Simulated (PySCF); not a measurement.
# C5H7NO: results and run times by method

C5H7NO (SMILES COc1cc[nH]c1) has 14 atoms, and is taken here as neutral and with spin multiplicity 1. A run at the B3LYP/def2-SVP level (133 basis functions) took 5.9 s in PySCF, on 1 thread of an Intel Xeon 6975P-C (Granite Rapids). Every run below took under a minute.

Neighbour distances include: C–O 1.36 to 1.40 Å, C–N 1.35 to 1.37 Å, C–C 1.37 to 1.41 Å, N–H 1.01 Å. TDDFT calculation with polarisability, computed with PySCF 2.14.0 (with in-house routines). Settings: def2-SVPD (199 functions); density fitting; continuum solvent, acetonitrile. CAM-B3LYP (6 singlets) took 19 s on 1 thread of an Intel Xeon 6975P-C (Granite Rapids). Result: lowest singlet excitation 5.85 eV, HOMO–LUMO gap 8.75 eV.

The geometry is the same as above. Single point, computed with PySCF 2.14.0 (with in-house routines). Settings: def2-SVP (133 functions); density fitting; continuum solvent, acetonitrile. B3LYP took 5.9 s on 1 thread of an Intel Xeon 6975P-C (Granite Rapids). Result: energy −324.46148 hartree, HOMO–LUMO gap 6.67 eV, dipole 3.58 D.

Each time is the wall time of a single run on a shared host, where other jobs can slow it. The results hold for the settings shown, and need not be converged.
